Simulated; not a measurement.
# BSiNH5OCl: results and run times by method

BSiNH5OCl (SMILES NB(O)[SiH2]Cl) has 10 atoms, and is taken here as neutral and with spin multiplicity 1. A run at the CCSD(T)/def2-TZVPP level (247 basis functions) needed 2.2 min, on 4 threads of an Arm Neoverse V1.

Neighbour distances include: Si–Cl 2.08 Å, B–Si 2.03 Å, B–O 1.37 Å, B–N 1.39 Å. Single points, computed with an electronic-structure code. Hardware for each run: 4 threads of an Arm Neoverse V1.

| Method | Basis | Energy (hartree) | Correlation energy (hartree) | HOMO–LUMO gap (eV) | Dipole (D) | Wall time | Notes |
| --- | --- | --- | --- | --- | --- | --- | --- |
| BLYP-D4 | def2-TZVPP (247 functions) | −907.72623 | – | 5.53 | – | 2.2 s |  |
| revPBE-D4 | def2-TZVPP (247 functions) | −907.58740 | – | 5.59 | – | 1.9 s |  |
| B97M-V | def2-TZVPP (247 functions) | −907.54848 | – | 6.15 | – | 9.5 s |  |
| r²SCAN-D4 | def2-TZVPP (247 functions) | −907.62367 | – | 6.21 | 1.44 | 4.8 s | also forces |
| HSE06-D4 | def2-TZVPP (247 functions) | −907.29365 | – | 6.91 | – | 3.3 s |  |
| PBE0-D4 | def2-TZVPP (247 functions) | −907.31649 | – | 7.68 | – | 2.9 s |  |
| r²SCAN0-D4 | def2-TZVPP (247 functions) | −907.59823 | – | 8.11 | – | 5.5 s |  |
| B2PLYP | def2-TZVPP (247 functions) | −907.39483 | – | – | – | 5.0 s | 13 frozen orbitals |
| MP2 | def2-QZVPP (461 functions) | −906.54250 | −0.93186 | – | – | 19 s | 13 frozen orbitals |
| RPA@PBE | def2-TZVPP (247 functions) | −906.93672 | −1.41520 | – | – | 5.5 s | 13 frozen orbitals |
| CCSD(T) | def2-TZVPP (247 functions) | −906.52445 | −0.94305 | – | – | 2.2 min | 13 frozen orbitals |

On like hardware and at like settings, B2PLYP/def2-TZVPP took about 2.3 times as long as BLYP-D4/def2-TZVPP, RPA@PBE/def2-TZVPP about 2.6 times and CCSD(T)/def2-TZVPP about 61 times. No ratio to BLYP-D4/def2-TZVPP is drawn for r²SCAN-D4/def2-TZVPP or MP2/def2-QZVPP, since the runs differ in settings.

The CCSD(T)/def2-TZVPP run was launched with `dft run in.yaml --threads 4 --pin off --events-out ev --progress --plain --max-ram 10444MiB`.

Each time is the wall time of a single run on a host shared with other jobs, which makes it rough. The times of the program are those of a development build of December 2026. Unless noted, its times include a search for a lower state from other starts. Results belong to these settings; their convergence is not shown here.
